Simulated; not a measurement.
How long does r²SCAN take for InBGeNH2?

InBGeNH2 has 6 atoms, and is taken here with a charge of +1 and with spin multiplicity 1. A run at the r²SCAN-D4/def2-SVP level (96 basis functions) needed 1.8 s, on 1 thread of an Intel Xeon 6975P-C (Granite Rapids). Every run below took under ten seconds.

Neighbour distances include: Ge–N 1.90 Å, B–Ge 2.02 Å, B–N 1.41 Å, N–H 1.02 Å. No bond of normal length joins BGeNH2 and In, which come within 2.68 Å. Single points, run with an electronic-structure code. Hardware for each run: 1 thread of an Intel Xeon 6975P-C (Granite Rapids).

Method     Basis                    Energy (hartree)  HOMO–LUMO gap (eV)  Wall time  Notes
r²SCAN-D4  def2-SVP (96 functions)  −2347.39863       1.94                1.8 s      no search from other starts; core potential
HF         STO-3G (57 functions)    −7813.74379       –                   0.76 s

No cost ratio is given, since the runs differ in settings.

The r²SCAN-D4/def2-SVP run was launched with:
    dft run input.yaml --threads 1 --pin off --max-ram 2610MiB --events-out events.jsonl --progress --plain --runs-dir runs

Times are wall-clock times, each measured once on a host shared with other jobs, which makes it rough. The times of the program are those of a development build of December 2026. Unless noted, its times include a search for a lower state from other starts. Results belong to these settings; their convergence is not shown here.
